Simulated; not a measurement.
# How long does CCSD(T) take for C5H4ClNO?

C5H4ClNO (SMILES O=Cc1cc(Cl)c[nH]1) has 12 atoms, and is taken here as neutral and with spin multiplicity 1. A run at the CCSD(T)/def2-SVP level (136 basis functions) needed 26 s, on 4 threads of an Arm Neoverse V1. Every run below took under a minute.

Neighbour distances include: C–Cl 1.72 Å, C–O 1.22 Å, C–N 1.36 to 1.37 Å, C–C 1.40 to 1.45 Å. Single points, run with an electronic-structure code. Each one ran with 4 threads of an Arm Neoverse V1.
- MP2 (def2-TZVPP, 315 functions; 12 frozen orbitals): 9.3 s; energy −781.99846 hartree, correlation energy −1.40561 hartree
- CCSD(T) (def2-SVP, 136 functions; 12 frozen orbitals): 26 s; energy −781.27953 hartree, correlation energy −1.20983 hartree

No cost ratio is given, since the runs differ in settings.

Another geometry was used too. Neighbour distances include: C–Cl 1.71 Å, C–O 1.21 Å, C–N 1.34 to 1.37 Å, C–C 1.38 to 1.44 Å. Single point, computed with an electronic-structure code. Settings: def2-SVP (136 functions); no search from other starts. r²SCAN-D4 took 1.6 s on 4 threads of an Arm Neoverse V1. Result: energy −782.51887 hartree.

The CCSD(T)/def2-SVP run was launched with `dft run input.yaml --threads 4 --pin off --max-ram 7830MiB --events-out events.jsonl --progress --plain --runs-dir runs`.

Times are wall-clock times, each measured once on a shared host, where other jobs can slow it. The program was a development build of December 2026, and later builds may differ in speed. Unless noted, its times include a search for a lower state from other starts. The results hold for the settings shown, and need not be converged.
